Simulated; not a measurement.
# W31GeSe64: results and run times by method

The system is a supercell of composition W31GeSe64 with a charge of −1 per cell. A run at the HSE06 level (96 atoms, 1×1×1 shifted k mesh) finished in 5.7 min, on one NVIDIA H100 GPU and 5 threads of an AMD EPYC 7R13 (Zen 3), building on an earlier run. Every run below took under ten minutes.

Cell: 96 atoms, edges of 13.000, 13.000 and 12.826 Å, angles of 90°, 90° and 120°, 19.55 Å³ per atom. Single points with forces, run with an electronic-structure code. Settings: spin-polarised; total moment held. Hardware for each run: one NVIDIA H100 GPU and 5 threads of an AMD EPYC 7R13 (Zen 3).
- PBE (plane waves to 420 eV with PAW (an earlier set); 2×2×2 shifted mesh; started from an earlier run; also populations, field gradients and analysis of states): 91 s; gap 0.06 eV, largest force 0.135 eV/Å, net moment 1.00 μB
- r²SCAN (plane waves to 500 eV with PAW (an earlier set); 1×1×1 shifted mesh): 18 s; gap 0.21 eV, largest force 0.413 eV/Å, net moment 1.00 μB
- HSE06 (plane waves to 420 eV with PAW (an earlier set); 1×1×1 shifted mesh; started from an earlier run; also populations, field gradients and analysis of states): 5.7 min; largest force 0.607 eV/Å

No ratio to PBE is drawn for r²SCAN or HSE06, since the runs differ in settings. At one k point in this cell, the results of HSE06 may be off.

Times are wall-clock times, each measured once on a shared host, where other jobs can slow it. Other jobs may have used the GPU too. The times of the program are those of a development build of December 2026. With spin, its times can include a search for a lower state. Gaps lie between the cell's highest filled and lowest empty level on the k mesh. The results hold for the settings shown, and need not be converged.
